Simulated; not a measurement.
# How long does r²SCAN take for CBClF2?

CBClF2 (SMILES FC(F)=BCl) has 5 atoms, and is taken here as neutral and with spin multiplicity 3, which need not be its ground state. A run at the r²SCAN-D4/def2-SVP level (74 basis functions) needed 0.94 s, on 2 threads of an Intel Xeon 6975P-C (Granite Rapids). Every run below took under ten seconds.

Neighbour distances: B–Cl 1.69 Å, C–F 1.33 to 1.34 Å, B–C 1.49 Å. Single points, computed with an electronic-structure code. Settings: unrestricted. Each one ran with 2 threads of an Intel Xeon 6975P-C (Granite Rapids).
- r²SCAN-D4 (def2-SVP, 74 functions; no search from other starts): 0.94 s; energy −722.27080 hartree
- HF (STO-3G, 29 functions): 0.10 s; energy −712.37148 hartree

No ratio is drawn from the two times, since the runs differ in settings.

The r²SCAN-D4/def2-SVP run was launched with `dft run input.yaml --threads 2 --pin off --max-ram 4350MiB --events-out events.jsonl --progress --plain --runs-dir runs`.

Times are wall-clock times, each measured once on a shared host, where other jobs can slow it. The times of the program are those of a development build of December 2026. Unless noted, its times include a search for a lower state from other starts. The results hold for the settings shown, and need not be converged.
